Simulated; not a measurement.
# How long does CCSD(T) take for C4H12AlN?

C4H12AlN (SMILES C[CH2][Al]([NH2])[CH2]C) has 18 atoms, and is taken here as neutral and with spin multiplicity 1. A run at the CCSD(T)/def2-SVP level (148 basis functions) took 7.5 s, on 4 threads of an Intel Xeon 6975P-C (Granite Rapids). Every run below took under a minute.

Neighbour distances include: Al–N 1.78 Å, Al–C 1.97 Å, C–C 1.53 Å, N–H 1.01 Å. Single points, computed with an electronic-structure code. Each one ran with 4 threads of an Intel Xeon 6975P-C (Granite Rapids).

| Method | Basis | Energy (hartree) | Correlation energy (hartree) | HOMO–LUMO gap (eV) | Dipole (D) | Wall time | Notes |
| --- | --- | --- | --- | --- | --- | --- | --- |
| LDA | def2-TZVPP | −453.93177 | – | 4.90 | – | 1.7 s |  |
| BLYP-D4 | def2-TZVPP | −456.87846 | – | 5.04 | – | 2.2 s |  |
| B97M-V | def2-TZVPP | −456.90723 | – | 5.51 | – | 7.0 s |  |
| r²SCAN-D4 | def2-TZVPP | −456.81222 | – | 5.65 | 0.77 | 4.2 s | also forces |
| HSE06-D4 | def2-TZVPP | −456.58054 | – | 6.31 | – | 3.6 s |  |
| PBE0-D4 | def2-TZVPP | −456.60072 | – | 7.07 | – | 3.4 s |  |
| r²SCAN0-D4 | def2-TZVPP | −456.79022 | – | 7.44 | – | 4.6 s |  |
| PBE-QIDH | def2-TZVPP | −456.47569 | – | – | – | 7.0 s | 10 frozen orbitals |
| MP2 | def2-TZVPP | −455.96818 | −1.00700 | – | – | 4.7 s | 10 frozen orbitals |
| RPA@PBE | def2-TZVPP | −456.60549 | −1.70259 | – | – | 8.5 s | 10 frozen orbitals |
| CCSD(T) | def2-SVP (148 functions) | −455.55564 | −0.91917 | – | – | 7.5 s | 10 frozen orbitals |

On like hardware and at like settings, PBE-QIDH/def2-TZVPP took about 4.1 times as long as LDA/def2-TZVPP, MP2/def2-TZVPP about 2.8 times and RPA@PBE/def2-TZVPP about 5.0 times. No ratio to LDA/def2-TZVPP is drawn for r²SCAN-D4/def2-TZVPP or CCSD(T)/def2-SVP, since the runs differ in settings.

Neighbour distances include: Al–N 1.78 Å, Al–C 1.97 Å, C–C 1.53 Å, N–H 1.01 Å. Single points, computed with an electronic-structure code. Settings: def2-TZVPP.

| Method | Energy (hartree) | Dipole (D) | Wall time | Hardware | Notes |
| --- | --- | --- | --- | --- | --- |
| PBE-D4 | −456.54330 | 0.66 | 13 s | 8 threads, Intel Xeon at 2.5 GHz (Skylake/Cascade Lake) | also forces |
| CCSD(T) | −456.07319 | – | 10 s | 1 × NVIDIA H100 + 2 threads, AMD EPYC 7R13 (Zen 3) |  |

No ratio is drawn from the two times, since the runs differ in hardware and settings.

The CCSD(T)/def2-SVP run was launched with `dft run in.yaml --threads 4 --pin off --events-out ev --progress --plain --max-ram 11315MiB`.

Each time is the wall time of a single run on a shared host, where other jobs can slow it. Other jobs may have used the GPU too. The program was a development build of December 2026, and later builds may differ in speed. Unless noted, its times include a search for a lower state from other starts. Results belong to these settings; their convergence is not shown here.
